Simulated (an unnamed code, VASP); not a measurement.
# WAsN3: results and run times by method

The system is a crystal of composition WAsN3. A relaxation of cell and atoms at the r²SCAN+rVV10 level (10 atoms, 6×6×6 k mesh) took 1.9 min in the unnamed code, on 4 threads of an Arm Neoverse V1.

Starting cell: 10 atoms, space group R-3, edges of 7.096 Å, angles of 42.2°, 14.57 Å³ per atom. Relaxation of cell and atoms, run with the unnamed code. Settings: plane waves to 500 eV with PAW; a 6×6×6 k mesh; no spin polarisation. r²SCAN+rVV10 took 1.9 min on 4 threads of an Arm Neoverse V1. Result: relaxed volume 13.92 Å³/atom, gap 1.36 eV.

The cell is the same as at the start above. Single point with forces and stress, run with VASP 6.6.1. Settings: plane waves to 600 eV with PAW (As, N, W_sv); a 4×4×4 k mesh; no spin polarisation; PBEsol. Result: gap 1.24 eV, pressure 1.1 GPa, largest force 0.177 eV/Å.

The r²SCAN+rVV10 run was launched with `dft run input.yaml --threads 4 --pin off --max-ram 4608MiB --backend cpu --events-out ev --progress --plain --runs-dir out`.

Times are wall-clock times, each measured once on a shared host, where other jobs can slow it. The times of the unnamed code are those of a development build of December 2026. Gaps are read on the k mesh, which can miss the band edges. Results belong to these settings; their convergence is not shown here.
